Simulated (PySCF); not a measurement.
# How long does PBE0 take for C8H6O2?

C8H6O2 (SMILES C=CC1=CC=CC(=O)C1=O) has 16 atoms, and is taken here as neutral and with spin multiplicity 1. An NMR calculation at the PBE0/pcSseg-1 level (200 basis functions) took 34 s in PySCF, on 1 thread of an Arm Neoverse V2. Every run below took under a minute.

Neighbour distances: C–O 1.21 Å, C–C 1.33 to 1.55 Å, C–H 1.08 to 1.09 Å. NMR calculations with field gradients and a triplet excitation, run with PySCF 2.14.0 (with in-house routines). Settings: pcSseg-1 (200 functions); density fitting. Each one ran with 1 thread of an Arm Neoverse V2.
- revPBE (also fields on a grid): 55 s; mean C shielding 35.8 ppm, mean H shielding 25.22 ppm, HOMO–LUMO gap 1.14 eV
- PBE0: 34 s; mean C shielding 35.6 ppm, mean H shielding 25.03 ppm, HOMO–LUMO gap 3.22 eV
- X3LYP: 34 s; mean C shielding 30.0 ppm, mean H shielding 25.25 ppm, HOMO–LUMO gap 2.99 eV

No ratio to revPBE is drawn for PBE0 or X3LYP, since the runs differ in settings.

Each time is the wall time of a single run on a host shared with other jobs, which makes it rough. Results belong to these settings; their convergence is not shown here.
